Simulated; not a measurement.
# Timings for C2H4OSi: PBE, CCSD(T) and more

C2H4OSi has 8 atoms, and is taken here as neutral and with spin multiplicity 1. A run at the CCSD(T)/def2-TZVPP level (191 basis functions) finished in 45 s, on 2 threads of an Arm Neoverse V2. Every run below took under a minute.

Neighbour distances: Si–C 1.70 Å, C–O 1.12 Å, Si–H 1.48 Å, C–H 1.08 Å. No bond of normal length joins CO and CH4Si, which come within 3.44 Å. Single points, computed with an electronic-structure code. Settings: def2-TZVPP (191 functions). Each one ran with 2 threads of an Arm Neoverse V2.

| Method | Energy (hartree) | Correlation energy (hartree) | HOMO–LUMO gap (eV) | Wall time | Notes |
| --- | --- | --- | --- | --- | --- |
| PBE-D4 | −442.99193 | – | – | 1.6 s |  |
| r²SCAN-D4 | −443.20898 | – | – | 2.8 s |  |
| B3LYP-D4 | −443.36102 | – | – | 2.2 s |  |
| PBE0-D4 | −443.02117 | – | 5.31 | 2.2 s |  |
| ωB97M-V | −443.25056 | – | – | 7.0 s |  |
| CCSD(T) | −442.58560 | −0.71432 | – | 45 s | 8 frozen orbitals |

On like hardware and at like settings, r²SCAN-D4 took about 1.8 times as long as PBE-D4, ωB97M-V about 4.5 times and CCSD(T) about 29 times.

The CCSD(T) run was launched with `dft run in.yaml --threads 2 --pin off --events-out ev --progress --plain --max-ram 4352MiB`.

Times are wall-clock times, each measured once on a host shared with other jobs, which makes it rough. The program was a development build of December 2026, and later builds may differ in speed. Unless noted, its times include a search for a lower state from other starts. Results belong to these settings; their convergence is not shown here.
